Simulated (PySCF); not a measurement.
# C5H15BO3Si at 2 levels of theory: results, times and hardware

C5H15BO3Si (SMILES COB(OC)O[Si](C)(C)C) has 25 atoms, and is taken here as neutral and with spin multiplicity 1. An NMR calculation at the PBE0/pcSseg-1 level (252 basis functions) took 3.2 min in PySCF, on 1 thread of an Intel Xeon at 2.5 GHz. Every run below took under five minutes.

Neighbour distances include: Si–O 1.69 Å, Si–C 1.87 Å, C–O 1.40 Å, B–O 1.36 to 1.37 Å. NMR calculations, run with PySCF 2.14.0 (with in-house routines). Settings: pcSseg-1 (252 functions); density fitting. Each one ran with 1 thread of an Intel Xeon at 2.5 GHz.
- CAM-B3LYP: 4.1 min; mean C shielding 161.2 ppm, mean H shielding 29.79 ppm, HOMO–LUMO gap 11.46 eV
- PBE0 (continuum solvent, chloroform): 3.2 min; mean C shielding 163.7 ppm, mean H shielding 29.69 ppm, HOMO–LUMO gap 9.32 eV

No cost ratio is given, since the runs differ in settings.

Each time is the wall time of a single run on a host shared with other jobs, which makes it rough. Results belong to these settings; their convergence is not shown here.
